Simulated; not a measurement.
# What PBE and HSE06 cost for ScSi47C47

The system is a supercell of composition ScSi47C47 with a charge of +1 per cell. A run at the HSE06 level (95 atoms, 1×1×1 shifted k mesh) finished in 82 s, on 8 threads of an Intel Xeon 6975P-C (Granite Rapids), building on an earlier run. Every run below took under five minutes.

Cell: 95 atoms, edges of 10.718, 10.718 and 10.129 Å, angles of 90°, 90° and 120°, 10.61 Å³ per atom. Single points with forces, run with an electronic-structure code. Settings: a 1×1×1 shifted k mesh; no spin polarisation. Hardware for each run: 8 threads of an Intel Xeon 6975P-C (Granite Rapids).

| Method | Basis | Gap (eV) | Largest force (eV/Å) | Wall time | Notes |
| --- | --- | --- | --- | --- | --- |
| PBE | PAW (an earlier set), 420 eV | 1.65 | 0.023 | 4.8 s | started from an earlier run |
| r²SCAN | PAW (an earlier set), 500 eV | 1.87 | 0.179 | 8.2 s |  |
| HSE06 | PAW (an earlier set), 420 eV | 2.46 | 0.397 | 82 s | started from an earlier run; also populations and analysis of states |

No ratio to PBE is drawn for r²SCAN or HSE06, since the runs differ in settings. The gap is 0.81 eV wider with HSE06 than with PBE.

The HSE06 run was launched with `dft run input.yaml --threads 8 --pin off --max-ram 19783MiB --backend cpu --events-out ev --progress --plain --runs-dir out`.

Times are wall-clock times, each measured once on a host shared with other jobs, which makes it rough. The program was a development build of December 2026, and later builds may differ in speed. Gaps lie between the cell's highest filled and lowest empty level on the k mesh. The results hold for the settings shown, and need not be converged.
